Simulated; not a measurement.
# The cost of calculations on CoCl2

CoCl2 has 3 atoms, and is taken here as neutral and with spin multiplicity 2. A run at the RPA@PBE/def2-TZVP level (119 basis functions) took 34 s, on 2 threads of an Intel Xeon Platinum 8559C (Emerald Rapids), building on an earlier run. Every run below took under five minutes.

Neighbour distances: Co–Cl 2.08 Å. Single points, computed with an electronic-structure code. Settings: def2-TZVP (119 functions); unrestricted; no search from other starts; started from an earlier run. Hardware for each run: 2 threads of an Intel Xeon Platinum 8559C (Emerald Rapids).

| Method | Energy (hartree) | Correlation energy (hartree) | Wall time | Notes |
| --- | --- | --- | --- | --- |
| PBE-D4 | −2302.67559 | – | 11 s |  |
| revPBE-D4 | −2303.02229 | – | 10 s |  |
| B97M-V | −2302.73836 | – | 34 s |  |
| r²SCAN-D4 | −2303.21065 | – | 22 s |  |
| HF | −2300.49579 | – | 9.0 s |  |
| B3LYP-D4 | −2303.34731 | – | 18 s |  |
| HSE06-D4 | −2302.71854 | – | 17 s |  |
| ωB97M-V | −2303.14331 | – | 91 s |  |
| PBE-QIDH | −2302.37888 | – | 43 s | 15 frozen orbitals |
| MP2 | −2301.34151 | −0.84572 | 5.5 s | 15 frozen orbitals |
| RPA@PBE | −2301.73441 | −1.41878 | 34 s | 15 frozen orbitals |

No ratio to PBE-D4 is drawn for the higher levels, because of a start from an earlier run. ⟨S²⟩ of the unrestricted determinant reaches 1.76, against 0.75 for a pure spin state.

The RPA@PBE run was launched with `dft run in.yaml --threads 2 --pin off --events-out ev --progress --plain --max-ram 4352MiB`.

Times are wall-clock times, each measured once on a shared host, where other jobs can slow it. The program was a development build of December 2026, and later builds may differ in speed. Results belong to these settings; their convergence is not shown here.
